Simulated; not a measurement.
# The cost of calculations on C7H6Cl2

C7H6Cl2 (SMILES ClC1(Cl)CC12C=CC=C2) has 15 atoms, and is taken here as neutral and with spin multiplicity 1. A run at the r²SCAN-D4/def2-SVP level (164 basis functions) took 2.2 s, on 4 threads of an Arm Neoverse V2. Every run below took under ten seconds.

Neighbour distances: C–Cl 1.75 Å, C–C 1.34 to 1.52 Å, C–H 1.07 to 1.08 Å. Single points, run with an electronic-structure code. Each one ran with 4 threads of an Arm Neoverse V2.
- r²SCAN-D4 (def2-SVP, 164 functions; no search from other starts): 2.2 s; energy −1189.98215 hartree
- HF (STO-3G, 59 functions): 0.26 s; energy −1174.39024 hartree

No cost ratio is given, since the runs differ in settings.

The r²SCAN-D4/def2-SVP run was launched with `dft run input.yaml --threads 4 --pin off --max-ram 7830MiB --events-out events.jsonl --progress --plain --runs-dir runs`.

Each time is the wall time of a single run on a shared host, where other jobs can slow it. The times of the program are those of a development build of December 2026. Unless noted, its times include a search for a lower state from other starts. The results hold for the settings shown, and need not be converged.
